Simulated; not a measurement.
# Timings for Ba5Al5Pb: PBE and r²SCAN

The system is a crystal of composition Ba5Al5Pb. A relaxation of cell and atoms at the r²SCAN level (11 atoms, 6×6×4 k mesh) finished in 6.1 min, on 1 thread of an Arm Neoverse V1. Every run below took under ten minutes.

Starting cell: 11 atoms, space group P-6m2, edges of 6.091, 6.091 and 11.321 Å, angles of 90°, 90° and 120°, 33.07 Å³ per atom. Relaxations of cell and atoms, computed with an electronic-structure code. Settings: no spin polarisation. Hardware for each run: 1 thread of an Arm Neoverse V1.

| Method | Basis | k mesh | Relaxed volume (Å³/atom) | Gap (eV) | Wall time |
| --- | --- | --- | --- | --- | --- |
| PBE | PAW, 420 eV | 3×3×2 | 33.11 | none | 59 s |
| r²SCAN | PAW, 500 eV | 6×6×4 | 32.78 | none | 6.1 min |

No ratio is drawn from the two times, since the runs differ in settings.

The r²SCAN run was launched with `dft run input.yaml --threads 1 --pin off --max-ram 2560MiB --backend cpu --events-out ev --progress --plain --runs-dir out`.

Each time is the wall time of a single run on a shared host, where other jobs can slow it. The program was a development build of December 2026, and later builds may differ in speed. The results hold for the settings shown, and need not be converged.
